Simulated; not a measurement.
# What PBE and CCSDT(Q) cost for PdHO

PdHO has 3 atoms, and is taken here with a charge of +1 and with spin multiplicity 3, which need not be its ground state. A run at the CCSDT(Q)/def2-SVP level (50 basis functions) needed 12 s, on one NVIDIA H100 GPU and 2 threads of an AMD EPYC 7R13 (Zen 3).

Neighbour distances: Pd–O 1.93 Å, O–H 0.96 Å. Single points, computed with an electronic-structure code. Settings: def2-SVP (50 functions); unrestricted; core potential.

| Method | Energy (hartree) | Correlation energy (hartree) | Wall time | Hardware | Notes |
| --- | --- | --- | --- | --- | --- |
| BLYP | −203.24142 | – | 6.0 s | 1 thread, AMD EPYC 7R13 (Zen 3) |  |
| PBE | −203.21483 | – | 6.0 s | 1 thread, AMD EPYC 7R13 (Zen 3) |  |
| r²SCAN | −203.27654 | – | 15 s | 1 thread, AMD EPYC 7R13 (Zen 3) | also forces |
| HF | −202.11123 | – | 2.0 s | 1 thread, AMD EPYC 7R13 (Zen 3) |  |
| B3LYP | −203.31369 | – | 2.5 s | 1 thread, AMD EPYC 7R13 (Zen 3) |  |
| PBE0 | −203.17869 | – | 3.0 s | 1 thread, AMD EPYC 7R13 (Zen 3) | also forces |
| ωB97M-V | −203.16499 | – | 13 s | 1 thread, AMD EPYC 7R13 (Zen 3) | also forces |
| B2PLYP | −202.98101 | – | 3.9 s | 1 thread, AMD EPYC 7R13 (Zen 3) | 5 frozen orbitals |
| RPA@PBE | −202.62978 | −0.60657 | 7.0 s | 1 thread, AMD EPYC 7R13 (Zen 3) | 5 frozen orbitals |
| CCSDT(Q) | −202.48220 | −0.37096 | 12 s | 1 × NVIDIA H100 + 2 threads, AMD EPYC 7R13 (Zen 3) | 5 frozen orbitals |

No ratio to PBE is drawn for the higher levels, because of different hardware or settings or searches for a lower state. The T1 diagnostic reaches 0.069, so coupled cluster is less dependable here than usual.

The CCSDT(Q) run was launched with `dft run in.yaml --threads 2 --pin off --events-out ev --progress --plain --max-ram 16896MiB --backend cuda --devices 0, --max-vram 18GiB`.

Each time is the wall time of a single run on a shared host, where other jobs can slow it. Other jobs may have used the GPU too. The times of the program are those of a development build of December 2026. Unless noted, its times include a search for a lower state from other starts. The results hold for the settings shown, and need not be converged.
